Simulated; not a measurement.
# What PBE and PBE0 cost for C2HO2

C2HO2 has 5 atoms, and is taken here with a charge of +1 and with spin multiplicity 1. A geometry optimisation at the PBE0-D4/def2-TZVPP level (138 basis functions) took 30 s, on 4 threads of an Intel Xeon at 2.5 GHz (Skylake/Cascade Lake). Every run below took under a minute.

Neighbour distances at the start: C–O 1.13 Å. No bond of normal length joins CO, CO and H, which come within 1.40 Å. Geometry optimisation, run with an electronic-structure code. Settings: def2-TZVPP (138 functions). PBE0-D4 took 30 s on 4 threads of an Intel Xeon at 2.5 GHz (Skylake/Cascade Lake). Result: energy −226.72587 hartree.

Neighbour distances at the start: C–O 1.10 Å. No bond of normal length joins CO, CO and H, which come within 1.41 Å. Geometry optimisation, computed with an electronic-structure code. Settings: def2-SVP (61 functions). PBE-D4 took 4.2 s on 4 threads of an Intel Xeon at 2.5 GHz (Skylake/Cascade Lake). Result: energy −226.47521 hartree.

The PBE0-D4/def2-TZVPP run was launched with `dft run input.yaml --threads 4 --pin off --max-ram 10240MiB --backend cpu --events-out ev --progress --plain --runs-dir out`.

Times are wall-clock times, each measured once on a shared host, where other jobs can slow it. The program was a development build of December 2026, and later builds may differ in speed. Unless noted, its times include a search for a lower state from other starts. Results belong to these settings; their convergence is not shown here.
